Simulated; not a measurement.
# AlPN: results and run times by method

AlPN has 3 atoms, and is taken here as neutral and with spin multiplicity 6, which need not be its ground state. A run at the B2PLYP/def2-QZVPP level (197 basis functions) needed 60 s, on 1 thread of an Arm Neoverse V2. Every run below took under five minutes.

Neighbour distances: Al–P 2.20 Å, Al–N 1.82 Å. Single points, run with an electronic-structure code.

| Method | Basis | Energy (hartree) | Correlation energy (hartree) | Wall time | Hardware | Notes |
| --- | --- | --- | --- | --- | --- | --- |
| BLYP | def2-QZVPP (197 functions) | −638.34290 | – | 42 s | 1 thread, Arm Neoverse V2 | unrestricted |
| PBE | def2-QZVPP (197 functions) | −637.98618 | – | 44 s | 1 thread, Arm Neoverse V2 | unrestricted |
| B97M-V | def2-QZVPP (197 functions) | −638.18255 | – | 1.9 min | 1 thread, Arm Neoverse V2 | unrestricted |
| r²SCAN | def2-QZVPP (197 functions) | −638.25853 | – | 1.8 min | 1 thread, Arm Neoverse V2 | unrestricted |
| HF | def2-QZVPP (197 functions) | −637.00371 | – | 65 s | 1 thread, Arm Neoverse V2 | unrestricted |
| B3LYP | def2-QZVPP (197 functions) | −638.37974 | – | 29 s | 1 thread, Arm Neoverse V2 | unrestricted |
| PBE0 | def2-QZVPP (197 functions) | −638.03719 | – | 29 s | 1 thread, Arm Neoverse V2 | unrestricted |
| ωB97M-V | def2-QZVPP (197 functions) | −638.29058 | – | 1.8 min | 1 thread, Arm Neoverse V2 | unrestricted |
| B2PLYP | def2-QZVPP (197 functions) | −638.06567 | – | 60 s | 1 thread, Arm Neoverse V2 | 11 frozen orbitals; unrestricted |
| RPA@PBE | cc-pVDZ (50 functions) | −637.35132 | −0.42415 | 13 s | 1 thread, Arm Neoverse V1 | 11 frozen orbitals; unrestricted |
| CCSD(T) | cc-pVDZ (50 functions) | −637.21475 | −0.27507 | 39 s | 1 thread, Arm Neoverse V1 | 11 frozen orbitals; restricted open-shell; also forces |
| CCSDT(Q) | cc-pVDZ (50 functions) | −637.21711 | −0.27742 | 55 s | 1 thread, Arm Neoverse V1 | 11 frozen orbitals; restricted open-shell |

No ratio to PBE/def2-QZVPP is drawn for the higher levels, because of different hardware or settings or searches for a lower state. CCSDT(Q)/cc-pVDZ lies 2.36 millihartree below CCSD(T)/cc-pVDZ.

The B2PLYP/def2-QZVPP run was launched with `dft run in.yaml --threads 1 --pin off --events-out ev --progress --plain --max-ram 2393MiB`.

Times are wall-clock times, each measured once on a host shared with other jobs, which makes it rough. The program was a development build of December 2026, and later builds may differ in speed. Unless noted, its times include a search for a lower state from other starts. The results hold for the settings shown, and need not be converged.
